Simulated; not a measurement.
# Timings for NaCaSnHS: r²SCAN, CCSD(T) and more

NaCaSnHS has 5 atoms, and is taken here as neutral and with spin multiplicity 1. A run at the CCSD(T)/def2-TZVP level (161 basis functions) needed 81 s, on 2 threads of an Intel Xeon at 2.7 GHz. Every run below took under five minutes.

Neighbour distances include: Ca–Sn 2.92 Å, Sn–S 2.45 Å, Na–Sn 2.97 Å, Ca–S 2.60 Å. Single points, run with an electronic-structure code. Hardware for each run: 2 threads of an Intel Xeon at 2.7 GHz.
- r²SCAN-D4 (def2-SVP, 88 functions; no search from other starts; core potential): 2.1 s; energy −1452.75949 hartree
- HF (STO-3G, 59 functions): 0.67 s; energy −7186.82258 hartree

No cost ratio is given, since the runs differ in settings.

Another geometry was used too. Neighbour distances include: Ca–Sn 3.19 Å, Sn–S 2.54 Å, Na–Sn 3.01 Å, Ca–S 2.64 Å. Single point, run with an electronic-structure code. Settings: def2-TZVP (161 functions); core potential. CCSD(T) (15 frozen orbitals) took 81 s on 2 threads of an Intel Xeon at 2.7 GHz. Result: energy −1451.09674 hartree, correlation energy −0.91925 hartree.

The CCSD(T)/def2-TZVP run was launched with `dft run input.yaml --threads 2 --pin off --max-ram 4350MiB --events-out events.jsonl --progress --plain --runs-dir runs`.

Each time is the wall time of a single run on a shared host, where other jobs can slow it. The times of the program are those of a development build of December 2026. Unless noted, its times include a search for a lower state from other starts. Results belong to these settings; their convergence is not shown here.
